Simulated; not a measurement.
# AlHO2Cl: results and run times by method

AlHO2Cl has 5 atoms, and is taken here with a charge of −1 and with spin multiplicity 1. A run at the CCSD(T)/def2-TZVPPD level (196 basis functions) took 69 s, on 2 threads of an Arm Neoverse V2. Every run below took under five minutes.

Neighbour distances: Al–Cl 2.40 Å, Al–O 1.83 to 2.24 Å, O–O 1.47 Å, O–H 0.97 Å. Single points, computed with an electronic-structure code. Settings: def2-TZVPPD (196 functions). Each one ran with 2 threads of an Arm Neoverse V2.
- PBE-D4: 2.2 s; energy −853.36124 hartree
- r²SCAN-D4: 5.5 s; energy −853.69605 hartree
- B3LYP-D4: 4.1 s; energy −853.87285 hartree
- PBE0-D4: 3.5 s; energy −853.40368 hartree, HOMO–LUMO gap 4.07 eV
- ωB97M-V: 11 s; energy −853.75355 hartree
- CCSD(T) (12 frozen orbitals): 69 s; energy −852.65287 hartree, correlation energy −0.81925 hartree

At the same numerical settings on the same kind of machine, r²SCAN-D4 took about 2.5 times as long as PBE-D4, ωB97M-V about 4.8 times and CCSD(T) about 31 times.

The CCSD(T) run was launched with `dft run in.yaml --threads 2 --pin off --events-out ev --progress --plain --max-ram 4352MiB`.

Times are wall-clock times, each measured once on a host shared with other jobs, which makes it rough. The times of the program are those of a development build of December 2026. Unless noted, its times include a search for a lower state from other starts. The results hold for the settings shown, and need not be converged.
